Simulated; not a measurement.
# CH2ClSi at 6 levels of theory: results, times and hardware

CH2ClSi has 5 atoms, and is taken here as neutral and with spin multiplicity 2. A run at the CCSD(T)/def2-TZVPP level (143 basis functions) finished in 20 s, on 2 threads of an Arm Neoverse V2.

Neighbour distances: Si–Cl 2.40 Å, C–Cl 1.82 Å, Si–C 1.92 Å, C–H 1.09 Å. Single points, computed with an electronic-structure code. Settings: def2-TZVPP (143 functions); unrestricted. Each one ran with 2 threads of an Arm Neoverse V2.

| Method | Energy (hartree) | Correlation energy (hartree) | Wall time | Notes |
| --- | --- | --- | --- | --- |
| PBE-D4 | −788.57158 | – | 2.4 s |  |
| r²SCAN-D4 | −788.87140 | – | 5.5 s |  |
| B3LYP-D4 | −788.99527 | – | 3.7 s |  |
| PBE0-D4 | −788.63687 | – | 3.2 s |  |
| ωB97M-V | −788.89100 | – | 9.0 s |  |
| CCSD(T) | −787.92751 | −0.50477 | 20 s | 11 frozen orbitals |

No ratio to PBE-D4 is drawn for the higher levels, because of different settings or searches for a lower state.

The CCSD(T) run was launched with `dft run in.yaml --threads 2 --pin off --events-out ev --progress --plain --max-ram 4352MiB`.

Each time is the wall time of a single run on a host shared with other jobs, which makes it rough. The program was a development build of December 2026, and later builds may differ in speed. Unless noted, its times include a search for a lower state from other starts. The results hold for the settings shown, and need not be converged.
